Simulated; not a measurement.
# What r²SCAN and CCSD(T) cost for CH4BFS

CH4BFS (SMILES CB(F)S) has 8 atoms, and is taken here as neutral and with spin multiplicity 1. A run at the CCSD(T)/def2-TZVP level (154 basis functions) needed 29 s, on 2 threads of an Arm Neoverse V1.

Neighbour distances include: B–S 1.81 Å, B–F 1.33 Å, B–C 1.56 Å, S–H 1.35 Å. Single points, run with an electronic-structure code. Each one ran with 2 threads of an Arm Neoverse V1.

| Method | Basis | Energy (hartree) | Correlation energy (hartree) | HOMO–LUMO gap (eV) | Dipole (D) | Wall time | Notes |
| --- | --- | --- | --- | --- | --- | --- | --- |
| PBE0 | def2-TZVPD (196 functions) | −563.25983 | – | 7.81 | 0.46 | 5.1 s | also forces |
| CCSD(T) | def2-TZVP (154 functions) | −562.78711 | −0.75205 | – | – | 29 s | 8 frozen orbitals |

No cost ratio is given, since the runs differ in settings.

Another geometry was used too. Neighbour distances include: B–S 1.79 Å, B–F 1.33 Å, B–C 1.58 Å, S–H 1.33 Å. Single point, computed with an electronic-structure code. Settings: def2-SVP (80 functions); no search from other starts. r²SCAN-D4 took 1.4 s on 2 threads of an Arm Neoverse V1. Result: energy −563.13780 hartree.

The CCSD(T)/def2-TZVP run was launched with `dft run input.yaml --threads 2 --pin off --max-ram 4350MiB --events-out events.jsonl --progress --plain --runs-dir runs`.

Times are wall-clock times, each measured once on a shared host, where other jobs can slow it. The program was a development build of December 2026, and later builds may differ in speed. Unless noted, its times include a search for a lower state from other starts. The results hold for the settings shown, and need not be converged.
